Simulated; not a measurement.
# The cost of calculations on CsPb2Br5

The system is a crystal of composition CsPb2Br5. A run at the HSE06 level (16 atoms, 4×4×4 k mesh) took 7.0 min, on one NVIDIA H100 GPU and 2 threads of an AMD EPYC 7R13 (Zen 3). Every run below took under ten minutes.

Cell: 16 atoms, space group I4/mcm, edges of 9.839 Å, angles of 128.6°, 128.6° and 75.6°, 35.33 Å³ per atom. Single points with forces, stress and bands on a path, run with an electronic-structure code. Settings: a 4×4×4 k mesh; no spin polarisation. Each one ran with one NVIDIA H100 GPU and 2 threads of an AMD EPYC 7R13 (Zen 3).

| Method | Basis | Gap (eV) | Pressure (GPa) | Largest force (eV/Å) | Wall time | Notes |
| --- | --- | --- | --- | --- | --- | --- |
| PBE | PAW, 420 eV | 3.05 | 0.8 | 0.083 | 8.6 s | also fields on a grid |
| r²SCAN | PAW, 500 eV | 3.45 | 0.0 | 0.001 | 11 s |  |
| HSE06 | PAW, 420 eV | 3.91 | 0.2 | 0.064 | 7.0 min | also fields on a grid |
| PBE0 | PAW, 420 eV | 4.59 | 0.1 | 0.067 | 8.1 min |  |

No ratio to PBE is drawn for r²SCAN, HSE06 or PBE0, since the runs differ in settings. From PBE to HSE06 the gap goes from 3.05 to 3.91 eV.

Starting cell: 16 atoms, space group I4/mcm, edges of 10.079 Å, angles of 129.4°, 129.4° and 74.3°, 37.20 Å³ per atom. Relaxations of cell and atoms, computed with an electronic-structure code. Settings: a 4×4×4 k mesh; no spin polarisation. Hardware for each run: 8 threads of an Arm Neoverse V1.

| Method | Basis | Relaxed volume (Å³/atom) | Gap (eV) | Wall time |
| --- | --- | --- | --- | --- |
| PBE-D3(BJ) | PAW, 420 eV | 34.00 | 3.05 | 66 s |
| r²SCAN | PAW, 500 eV | 35.33 | 3.45 | 2.5 min |

No cost ratio is given, since the runs differ in settings.

The r²SCAN (relaxation) run was launched with `dft run input.yaml --threads 8 --pin off --max-ram 22528MiB --backend cpu --events-out ev --progress --plain --runs-dir out`.

Each time is the wall time of a single run on a shared host, where other jobs can slow it. Other jobs may have used the GPU too. The program was a development build of December 2026, and later builds may differ in speed. Gaps are read on the k mesh, which can miss the band edges. Results belong to these settings; their convergence is not shown here.
